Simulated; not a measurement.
# What PBEsol and PBE0-DH cost for C2H6B2O

C2H6B2O has 11 atoms, and is taken here with a charge of −1 and with spin multiplicity 2. A run at the PBE0-DH/ANO-RCC-VTZP level (234 basis functions) took 13 s, on 2 threads of an Intel Xeon Platinum 8581C (Emerald Rapids). Every run below took under a minute.

Neighbour distances include: B–O 1.35 Å, C–C 1.35 Å, B–C 1.54 to 1.56 Å, O–H 0.96 Å. Single points, computed with an electronic-structure code. Settings: unrestricted; density fitting. Each run used 2 threads of an Intel Xeon Platinum 8581C (Emerald Rapids).

| Method | Basis | Energy (hartree) | Wall time | Notes |
| --- | --- | --- | --- | --- |
| PBEsol | cc-pVTZ-DK (234 functions) | −203.79849 | 8.0 s | also forces |
| PBE0-DH | ANO-RCC-VTZP (234 functions) | −204.70740 | 13 s | 5 frozen orbitals |

No cost ratio is given, since the runs differ in settings.

The PBE0-DH/ANO-RCC-VTZP run was launched with `dft run in.yaml --threads 2 --pin off --events-out ev --progress --plain --max-ram 4352MiB`.

Times are wall-clock times, each measured once on a shared host, where other jobs can slow it. The program was a development build of December 2026, and later builds may differ in speed. Unless noted, its times include a search for a lower state from other starts. Results belong to these settings; their convergence is not shown here.
